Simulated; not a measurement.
C2H5F2N at 8 levels of theory: results, times and hardware

C2H5F2N (SMILES FCNCF) has 10 atoms, and is taken here as neutral and with spin multiplicity 1. A run at the CCSD(T)/def2-TZVPP level (225 basis functions) finished in 3.1 min, on 4 threads of an AMD EPYC 7R43 (Zen 3).

Neighbour distances: C–F 1.39 Å, C–N 1.40 Å, N–H 1.01 Å, C–H 1.09 Å. Single points, run with an electronic-structure code. Hardware for each run: 4 threads of an AMD EPYC 7R43 (Zen 3).

Method     Basis                       Energy (hartree)  Correlation energy (hartree)  HOMO–LUMO gap (eV)  Dipole (D)  Wall time  Notes
PBE-D4     def2-TZVPP (225 functions)  −333.44332        –                             7.02                2.80        3.4 s      also forces
r²SCAN-D4  def2-TZVPP (225 functions)  −333.63685        –                             8.14                2.90        7.0 s      also forces
PBE0-D4    def2-TZVPP (225 functions)  −333.45396        –                             9.37                –           4.3 s
ωB97M-V    def2-TZVPP (225 functions)  −333.68738        –                             13.17               2.95        14 s       also forces
ωB97X-V    def2-TZVPP (225 functions)  −333.69135        –                             13.74               –           8.0 s
B2PLYP     def2-TZVPP (225 functions)  −333.57554        –                             –                   –           8.0 s      5 frozen orbitals
MP2        def2-QZVPP (435 functions)  −333.25911        −1.13513                      –                   –           30 s       5 frozen orbitals
CCSD(T)    def2-TZVPP (225 functions)  −333.22060        −1.11156                      –                   –           3.1 min    5 frozen orbitals

On like hardware and at like settings, r²SCAN-D4/def2-TZVPP took about 2.1 times as long as PBE-D4/def2-TZVPP, and ωB97M-V/def2-TZVPP about 4.0 times. No ratio to PBE-D4/def2-TZVPP is drawn for the other higher levels, since the runs differ in settings.

The CCSD(T)/def2-TZVPP run was launched with:
    dft run in.yaml --threads 4 --pin off --events-out ev --progress --plain --max-ram 10444MiB

Times are wall-clock times, each measured once on a shared host, where other jobs can slow it. The program was a development build of December 2026, and later builds may differ in speed. Unless noted, its times include a search for a lower state from other starts. The results hold for the settings shown, and need not be converged.
